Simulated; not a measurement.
C2H7AlCl2O: results and run times by method

C2H7AlCl2O (SMILES C[CH2][Al-]([OH2+])([Cl])[Cl]) has 13 atoms, and is taken here as neutral and with spin multiplicity 3, which need not be its ground state. A run at the PBE0/def2-SVPD level (197 basis functions) took 21 s, on 2 threads of an Intel Xeon 6975P-C (Granite Rapids).

Neighbour distances include: Al–Cl 2.14 to 2.15 Å, Al–O 1.99 Å, Al–C 1.94 Å, C–C 1.53 Å. Single point, computed with an electronic-structure code. Settings: def2-SVPD (197 functions); unrestricted. PBE0 took 21 s on 2 threads of an Intel Xeon 6975P-C (Granite Rapids). Result: energy −1317.39158 hartree.

Another geometry was used too. Neighbour distances include: Al–Cl 2.06 Å, Al–O 2.02 Å, Al–C 2.01 Å, C–C 1.54 Å. Single point, run with an electronic-structure code. Settings: def2-SVP (131 functions); unrestricted; no search from other starts. r²SCAN-D4 took 3.9 s on 2 threads of an Intel Xeon 6975P-C (Granite Rapids). Result: energy −1317.78071 hartree.

The PBE0/def2-SVPD run was launched with:
    dft run input.yaml --threads 2 --pin off --max-ram 6090MiB --events-out events.jsonl --progress --plain --runs-dir runs

Each time is the wall time of a single run on a host shared with other jobs, which makes it rough. The times of the program are those of a development build of December 2026. Unless noted, its times include a search for a lower state from other starts. Results belong to these settings; their convergence is not shown here.
